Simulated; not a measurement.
# Timings for C2H10O2Si3: r²SCAN, CCSD(T) and more

C2H10O2Si3 (SMILES CO[SiH]1O[SiH2][SiH]1C) has 17 atoms, and is taken here as neutral and with spin multiplicity 1. A run at the CCSD(T)/def2-SVP level (160 basis functions) needed 42 s, on 4 threads of an Arm Neoverse V1. Every run below took under a minute.

Neighbour distances include: Si–Si 2.37 to 2.38 Å, Si–O 1.66 to 1.70 Å, Si–C 1.90 Å, C–O 1.41 Å. Single points, computed with an electronic-structure code. Each one ran with 4 threads of an Arm Neoverse V1.

| Method | Basis | Energy (hartree) | Correlation energy (hartree) | Wall time | Notes |
| --- | --- | --- | --- | --- | --- |
| MP2 | def2-TZVPP (390 functions) | −1099.50780 | −1.17780 | 13 s | 19 frozen orbitals |
| CCSD(T) | def2-SVP (160 functions) | −1098.77654 | −1.04378 | 42 s | 19 frozen orbitals |

No cost ratio is given, since the runs differ in settings.

Another geometry was used too. Neighbour distances include: Si–Si 2.32 to 2.36 Å, Si–O 1.62 to 1.66 Å, Si–C 1.90 Å, C–O 1.40 Å. Single point, computed with an electronic-structure code. Settings: def2-SVP (160 functions); no search from other starts. r²SCAN-D4 took 2.8 s on 4 threads of an Arm Neoverse V1. Result: energy −1100.59339 hartree.

The CCSD(T)/def2-SVP run was launched with `dft run input.yaml --threads 4 --pin off --max-ram 7830MiB --events-out events.jsonl --progress --plain --runs-dir runs`.

Times are wall-clock times, each measured once on a host shared with other jobs, which makes it rough. The times of the program are those of a development build of December 2026. Unless noted, its times include a search for a lower state from other starts. The results hold for the settings shown, and need not be converged.
